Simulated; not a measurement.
# W16CH3: results and run times by method

The system is a slab of composition W16CH3. A run at the r²SCAN level (20 atoms, 5×6×1 k mesh) took 2.3 min, on 4 threads of an Intel Xeon at 2.5 GHz (Skylake/Cascade Lake). Every run below took under five minutes.

Cell: 20 atoms, edges of 6.320, 5.473 and 23.203 Å, angles of 90°, 90° and 54.7°. Single points with forces, run with an electronic-structure code. Settings: a 5×6×1 k mesh; no spin polarisation.
- PBE (plane waves to 420 eV with PAW): 15 s on one NVIDIA H100 GPU and 2 threads of an AMD EPYC 7R13 (Zen 3); no gap, largest force 0.638 eV/Å
- revPBE-D3(BJ) (plane waves to 420 eV with PAW): 8.6 s on one NVIDIA H100 GPU and 2 threads of an AMD EPYC 7R13 (Zen 3); no gap, largest force 0.583 eV/Å
- r²SCAN (plane waves to 500 eV with PAW): 2.3 min on 4 threads of an Intel Xeon at 2.5 GHz (Skylake/Cascade Lake); no gap, largest force 0.706 eV/Å
- r²SCAN (plane waves to 500 eV with PAW): 15 s on one NVIDIA H100 GPU and 2 threads of an AMD EPYC 7R13 (Zen 3); no gap, largest force 0.706 eV/Å

No ratio to PBE is drawn for r²SCAN (CPU) or r²SCAN (GPU), since the runs differ in hardware or settings. The forces show that the atoms are well away from equilibrium.

The r²SCAN (CPU) run was launched with `dft run input.yaml --threads 4 --pin off --max-ram 8192MiB --backend cpu --events-out ev --progress --plain --runs-dir out`.

Each time is the wall time of a single run on a shared host, where other jobs can slow it. Other jobs may have used the GPU too. The program was a development build of December 2026, and later builds may differ in speed. The results hold for the settings shown, and need not be converged.
